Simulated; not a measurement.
# CuIn32P32: results and run times by method

The system is a supercell of composition CuIn32P32. A run at the HSE06 level (65 atoms, 1×1×1 shifted k mesh) finished in 1.9 min, on one NVIDIA H100 GPU and 4 threads of an AMD EPYC 7R13 (Zen 3). Every run below took under five minutes.

Cell: 65 atoms, edges of 11.756 Å, angles of 90°, 25.00 Å³ per atom. Single points with forces, populations, fields on a grid and analysis of states, computed with an electronic-structure code. Settings: a 1×1×1 shifted k mesh; spin-polarised; symmetry off. Each one ran with one NVIDIA H100 GPU and 4 threads of an AMD EPYC 7R13 (Zen 3).

| Method | Basis | Gap (eV) | Largest force (eV/Å) | Net moment (μB) | Wall time |
| --- | --- | --- | --- | --- | --- |
| r²SCAN | PAW, 500 eV | 0.15 | 0.062 | 1.00 | 28 s |
| HSE06 | PAW, 420 eV | – | 0.193 | – | 1.9 min |

No ratio is drawn from the two times, since the runs differ in settings. At one k point in this cell, the results of HSE06 may be off.

The HSE06 run was launched with `dft run in.yaml --threads 4 --pin off --max-ram 61750MiB --runs-dir r --events-out ev --progress --plain --backend cuda --devices 0, --max-vram 37GiB`.

Times are wall-clock times, each measured once on a shared host, where other jobs can slow it. Other jobs may have used the GPU too. The times of the program are those of a development build of December 2026. With spin, its times can include a search for a lower state. Gaps lie between the cell's highest filled and lowest empty level on the k mesh. The results hold for the settings shown, and need not be converged.
